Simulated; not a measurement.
# Timings for CuSn5: PBE, PBE0 and more

CuSn5 has 6 atoms, and is taken here with a charge of −1 and with spin multiplicity 3, which need not be its ground state. A run at the PBE0-D4/def2-TZVP level (295 basis functions) needed 43 s, on 4 threads of an Arm Neoverse V1.

Neighbour distances: Sn–Sn 2.83 to 3.20 Å, Cu–Sn 2.53 to 2.66 Å. Single points, run with an electronic-structure code. Settings: def2-TZVP (295 functions); unrestricted; no search from other starts; core potential. Each one ran with 4 threads of an Arm Neoverse V1.

| Method | Energy (hartree) | Wall time | Notes |
| --- | --- | --- | --- |
| PBE-D4 | −2712.11253 | 17 s | started from an earlier run |
| r²SCAN-D4 | −2712.72568 | 36 s | started from an earlier run |
| PBE0-D4 | −2712.12530 | 43 s |  |

No ratio to PBE-D4 is drawn for r²SCAN-D4 or PBE0-D4, because of different settings or a start from an earlier run. The highest filled level lies above zero in at least one run, where the extra charge is then held only by the finite basis.

The PBE0-D4 run was launched with `dft run in.yaml --threads 4 --pin off --events-out ev --progress --plain --max-ram 6963MiB`.

Times are wall-clock times, each measured once on a host shared with other jobs, which makes it rough. The times of the program are those of a development build of December 2026. The results hold for the settings shown, and need not be converged.
